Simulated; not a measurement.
# How long does CCSD(T) take for CHClSi?

CHClSi (SMILES [C]#[SiH-]Cl) has 4 atoms, and is taken here with a charge of −1 and with spin multiplicity 2. A run at the CCSD(T)/def2-SVPD level (79 basis functions) needed 40 s, on 1 thread of an AMD EPYC (Zen 3). Every run below took under five minutes.

Neighbour distances: Si–Cl 2.20 Å, Si–C 1.74 Å, Si–H 1.51 Å. Single points, computed with an electronic-structure code. Settings: unrestricted. Each one ran with 1 thread of an AMD EPYC (Zen 3).
- PBE0 (def2-TZVPD, 135 functions; also forces): 20 s; energy −788.03013 hartree
- MP2 (def2-TZVPPD, 153 functions; 11 frozen orbitals): 86 s; energy −787.25534 hartree, correlation energy −0.42895 hartree
- CCSD(T) (def2-SVPD, 79 functions; 11 frozen orbitals): 40 s; energy −786.94223 hartree, correlation energy −0.41272 hartree

No ratio to PBE0/def2-TZVPD is drawn for MP2/def2-TZVPPD or CCSD(T)/def2-SVPD, since the runs differ in settings. ⟨S²⟩ of the unrestricted determinant reaches 1.24, against 0.75 for a pure spin state. The T1 diagnostic reaches 0.058, so coupled cluster is less dependable here than usual.

Another geometry was used too. Neighbour distances: Si–Cl 2.45 Å, Si–C 1.71 Å, Si–H 1.47 Å. Single point, run with an electronic-structure code. Settings: def2-SVPD (79 functions); unrestricted; no search from other starts. r²SCAN-D4 took 7.8 s on 1 thread of an AMD EPYC (Zen 3). Result: energy −787.97030 hartree.

The CCSD(T)/def2-SVPD run was launched with `dft run input.yaml --threads 1 --pin off --max-ram 2610MiB --events-out events.jsonl --progress --plain --runs-dir runs`.

Each time is the wall time of a single run on a host shared with other jobs, which makes it rough. The program was a development build of December 2026, and later builds may differ in speed. Unless noted, its times include a search for a lower state from other starts. Results belong to these settings; their convergence is not shown here.
